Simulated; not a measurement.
# Timings for Ca2TiTe4: PBEsol and r²SCAN

The system is a crystal of composition Ca2TiTe4. A relaxation of cell and atoms at the r²SCAN+rVV10 level (7 atoms, 4×4×4 k mesh) finished in 4.2 min, on 4 threads of an Arm Neoverse N1.

Starting cell: 7 atoms, space group P-42m, edges of 7.400, 7.400 and 5.895 Å, angles of 90°, 46.11 Å³ per atom. Relaxation of cell and atoms, run with an electronic-structure code. Settings: plane waves to 500 eV with PAW; a 4×4×4 k mesh; no spin polarisation. r²SCAN+rVV10 took 4.2 min on 4 threads of an Arm Neoverse N1. Result: relaxed volume 46.04 Å³/atom, gap 1.62 eV.

Starting cell: 7 atoms, space group P1, edges of 7.382, 7.323 and 5.908 Å, angles of 89.2°, 90° and 90.2°, 45.63 Å³ per atom. Relaxation of cell and atoms, run with an electronic-structure code. Settings: plane waves to 420 eV with PAW; a 2×2×4 k mesh; no spin polarisation. PBEsol took 3.0 min on 4 threads of an Arm Neoverse N1. Result: relaxed volume 32.59 Å³/atom, gap 0.04 eV.

The r²SCAN+rVV10 run was launched with `dft run input.yaml --threads 4 --pin off --max-ram 4608MiB --backend cpu --events-out ev --progress --plain --runs-dir out`.

Each time is the wall time of a single run on a host shared with other jobs, which makes it rough. The times of the program are those of a development build of December 2026. Gaps are read on the k mesh, which can miss the band edges. The results hold for the settings shown, and need not be converged.
